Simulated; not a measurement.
# The cost of calculations on Ga17P15

The system is a supercell of composition Ga17P15 with a charge of −1 per cell. A run at the HSE06 level (32 atoms, 1×1×1 shifted k mesh) finished in 57 s, on one NVIDIA H100 GPU and 2 threads of an AMD EPYC 7R13 (Zen 3), building on an earlier run. Every run below took under a minute.

Cell: 32 atoms, edges of 9.442 Å, angles of 109.5°, 20.25 Å³ per atom. Single points with forces, run with an electronic-structure code. Settings: a 1×1×1 shifted k mesh; spin-polarised; total moment held. Each run used one NVIDIA H100 GPU and 2 threads of an AMD EPYC 7R13 (Zen 3).

| Method | Basis | Gap (eV) | Largest force (eV/Å) | Net moment (μB) | Wall time | Notes |
| --- | --- | --- | --- | --- | --- | --- |
| PBE | PAW (an earlier set), 550 eV | 0.25 | 0.019 | 1.00 | 6.1 s |  |
| r²SCAN | PAW (an earlier set), 500 eV | 0.39 | 0.039 | 1.00 | 8.9 s |  |
| HSE06 | PAW (an earlier set), 420 eV | – | 0.116 | – | 57 s | started from an earlier run; also populations, field gradients and analysis of states |

No ratio to PBE is drawn for r²SCAN or HSE06, since the runs differ in settings. At one k point in this cell, the results of HSE06 may be off.

Times are wall-clock times, each measured once on a host shared with other jobs, which makes it rough. Other jobs may have used the GPU too. The program was a development build of December 2026, and later builds may differ in speed. With spin, its times can include a search for a lower state. Gaps lie between the cell's highest filled and lowest empty level on the k mesh. The 1×1×1 mesh is coarse, and a denser one would cost more. Results belong to these settings; their convergence is not shown here.
